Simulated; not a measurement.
# Hf3O4 at 6 levels of theory: results, times and hardware

Hf3O4 has 7 atoms, and is taken here with a charge of +1 and with spin multiplicity 4, which need not be its ground state. A run at the MP2/def2-TZVP level (244 basis functions) finished in 15 s, on 4 threads of an Arm Neoverse V1, building on an earlier run.

Neighbour distances: Hf–Hf 2.81 to 3.46 Å, Hf–O 1.93 to 1.99 Å. Single points, run with an electronic-structure code. Settings: def2-TZVP (244 functions); unrestricted; no search from other starts; core potential; started from an earlier run. Each run used 4 threads of an Arm Neoverse V1.
- PBE-D4: 11 s; energy −444.96977 hartree
- r²SCAN-D4: 53 s; energy −445.13586 hartree
- HF: 18 s; energy −442.16238 hartree
- PBE0-D4: 35 s; energy −444.83009 hartree
- r²SCAN0-D4: 71 s; energy −444.93118 hartree
- MP2 (4 frozen orbitals): 15 s; energy −443.89209 hartree, correlation energy −1.72971 hartree

No ratio to PBE-D4 is drawn for the higher levels, because of a start from an earlier run.

The MP2 run was launched with `dft run in.yaml --threads 4 --pin off --events-out ev --progress --plain --max-ram 8704MiB`.

Times are wall-clock times, each measured once on a shared host, where other jobs can slow it. The times of the program are those of a development build of December 2026. Results belong to these settings; their convergence is not shown here.
